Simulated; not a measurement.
# What r²SCAN and CCSD(T) cost for C2H7ClGeO

C2H7ClGeO (SMILES C[O][GeH]([CH3])[Cl]) has 12 atoms, and is taken here as neutral and with spin multiplicity 1. A run at the CCSD(T)/def2-SVP level (127 basis functions) finished in 21 s, on 2 threads of an Intel Xeon at 2.7 GHz.

Neighbour distances include: Ge–Cl 2.19 Å, Ge–O 1.79 Å, Ge–C 1.95 Å, C–O 1.42 Å. Single points, computed with an electronic-structure code. Each run used 2 threads of an Intel Xeon at 2.7 GHz.

| Method | Basis | Energy (hartree) | Correlation energy (hartree) | HOMO–LUMO gap (eV) | Dipole (D) | Wall time | Notes |
| --- | --- | --- | --- | --- | --- | --- | --- |
| PBE0 | def2-SVPD (184 functions) | −2691.81952 | – | 8.03 | 2.47 | 11 s | also forces |
| MP2 | def2-TZVPP (281 functions) | −2690.72285 | −1.03714 | – | – | 11 s | 17 frozen orbitals |
| CCSD(T) | def2-SVP (127 functions) | −2689.98502 | −0.90559 | – | – | 21 s | 17 frozen orbitals |

No ratio to PBE0/def2-SVPD is drawn for MP2/def2-TZVPP or CCSD(T)/def2-SVP, since the runs differ in settings.

Another geometry was used too. Neighbour distances include: Ge–Cl 2.08 Å, Ge–O 1.77 Å, Ge–C 1.99 Å, C–O 1.41 Å. Single point, run with an electronic-structure code. Settings: def2-SVP (127 functions); no search from other starts. r²SCAN-D4 took 2.3 s on 2 threads of an Intel Xeon at 2.7 GHz. Result: energy −2692.26127 hartree.

The CCSD(T)/def2-SVP run was launched with `dft run input.yaml --threads 2 --pin off --max-ram 4350MiB --events-out events.jsonl --progress --plain --runs-dir runs`.

Times are wall-clock times, each measured once on a shared host, where other jobs can slow it. The program was a development build of December 2026, and later builds may differ in speed. Unless noted, its times include a search for a lower state from other starts. Results belong to these settings; their convergence is not shown here.
